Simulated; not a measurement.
# What HF and r²SCAN cost for ZnSnH3Cl

ZnSnH3Cl has 6 atoms, and is taken here as neutral and with spin multiplicity 1. A run at the r²SCAN-D4/def2-SVP level (90 basis functions) needed 1.6 s, on 2 threads of an Intel Xeon Platinum 8259CL (Cascade Lake). Every run below took under ten seconds.

Neighbour distances: Zn–Sn 3.21 Å, Sn–Cl 2.33 Å, Sn–H 1.91 Å, Zn–H 1.50 to 1.51 Å. Single points, computed with an electronic-structure code. Each run used 2 threads of an Intel Xeon Platinum 8259CL (Cascade Lake).
- r²SCAN-D4 (def2-SVP, 90 functions; no search from other starts; core potential): 1.6 s; energy −2455.31333 hartree, HOMO–LUMO gap 2.45 eV
- HF (STO-3G, 57 functions): 5.1 s; energy −8176.79114 hartree

No ratio is drawn from the two times, since the runs differ in settings.

The r²SCAN-D4/def2-SVP run was launched with `dft run input.yaml --threads 2 --pin off --max-ram 4350MiB --events-out events.jsonl --progress --plain --runs-dir runs`.

Times are wall-clock times, each measured once on a shared host, where other jobs can slow it. The program was a development build of December 2026, and later builds may differ in speed. Unless noted, its times include a search for a lower state from other starts. The results hold for the settings shown, and need not be converged.
